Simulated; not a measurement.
# Timings for C2F2Ge: r²SCAN, CCSD(T) and more

C2F2Ge (SMILES FC#[C][Ge][F]) has 5 atoms, and is taken here as neutral and with spin multiplicity 1. A run at the CCSD(T)/def2-SVP level (88 basis functions) needed 11 s, on 1 thread of an Arm Neoverse V1. Every run below took under a minute.

Neighbour distances: Ge–F 1.77 Å, Ge–C 1.95 Å, C–F 1.27 Å, C–C 1.22 Å. Single points, run with an electronic-structure code. Each run used 1 thread of an Arm Neoverse V1.

| Method | Basis | Energy (hartree) | Correlation energy (hartree) | HOMO–LUMO gap (eV) | Dipole (D) | Wall time | Notes |
| --- | --- | --- | --- | --- | --- | --- | --- |
| PBE0 | def2-TZVPD (208 functions) | −2352.40713 | – | 5.04 | 2.01 | 13 s | also forces |
| MP2 | def2-TZVPP (172 functions) | −2351.04363 | −1.01273 | – | – | 6.0 s | 13 frozen orbitals |
| CCSD(T) | def2-SVP (88 functions) | −2350.27222 | −0.84989 | – | – | 11 s | 13 frozen orbitals |

No ratio to PBE0/def2-TZVPD is drawn for MP2/def2-TZVPP or CCSD(T)/def2-SVP, since the runs differ in settings.

Another geometry was used too. Neighbour distances: Ge–F 1.80 Å, Ge–C 1.98 Å, C–F 1.29 Å, C–C 1.21 Å. Single point, computed with an electronic-structure code. Settings: def2-SVP (88 functions); no search from other starts. r²SCAN-D4 took 2.3 s on 1 thread of an Arm Neoverse V1. Result: energy −2352.21518 hartree.

The CCSD(T)/def2-SVP run was launched with `dft run input.yaml --threads 1 --pin off --max-ram 2610MiB --events-out events.jsonl --progress --plain --runs-dir runs`.

Times are wall-clock times, each measured once on a shared host, where other jobs can slow it. The program was a development build of December 2026, and later builds may differ in speed. Unless noted, its times include a search for a lower state from other starts. The results hold for the settings shown, and need not be converged.
